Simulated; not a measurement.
# What r²SCAN and CCSD(T) cost for C4H3BF3NO

C4H3BF3NO (SMILES Bc1nc(C(F)(F)F)co1) has 13 atoms, and is taken here as neutral and with spin multiplicity 1. A run at the CCSD(T)/def2-SVP level (155 basis functions) took 3.5 min, on 2 threads of an Intel Xeon at 2.5 GHz (Skylake/Cascade Lake).

Neighbour distances include: C–F 1.34 to 1.35 Å, C–O 1.33 to 1.39 Å, C–N 1.32 to 1.36 Å, C–C 1.38 to 1.49 Å. Single points, run with an electronic-structure code. Each run used 2 threads of an Intel Xeon at 2.5 GHz (Skylake/Cascade Lake).
- MP2 (def2-TZVPP, 352 functions; 10 frozen orbitals): 56 s; energy −607.63601 hartree, correlation energy −1.88194 hartree
- CCSD(T) (def2-SVP, 155 functions; 10 frozen orbitals): 3.5 min; energy −606.59061 hartree, correlation energy −1.56275 hartree

No cost ratio is given, since the runs differ in settings.

Another geometry was used too. Neighbour distances include: C–F 1.33 to 1.35 Å, C–O 1.32 to 1.36 Å, C–N 1.31 to 1.35 Å, C–C 1.38 to 1.49 Å. Single point, run with an electronic-structure code. Settings: def2-SVP (155 functions); no search from other starts. r²SCAN-D4 took 9.1 s on 2 threads of an Intel Xeon at 2.5 GHz (Skylake/Cascade Lake). Result: energy −607.80654 hartree, HOMO–LUMO gap 4.00 eV.

The CCSD(T)/def2-SVP run was launched with `dft run input.yaml --threads 2 --pin off --max-ram 5220MiB --events-out events.jsonl --progress --plain --runs-dir runs`.

Each time is the wall time of a single run on a shared host, where other jobs can slow it. The times of the program are those of a development build of December 2026. Unless noted, its times include a search for a lower state from other starts. The results hold for the settings shown, and need not be converged.
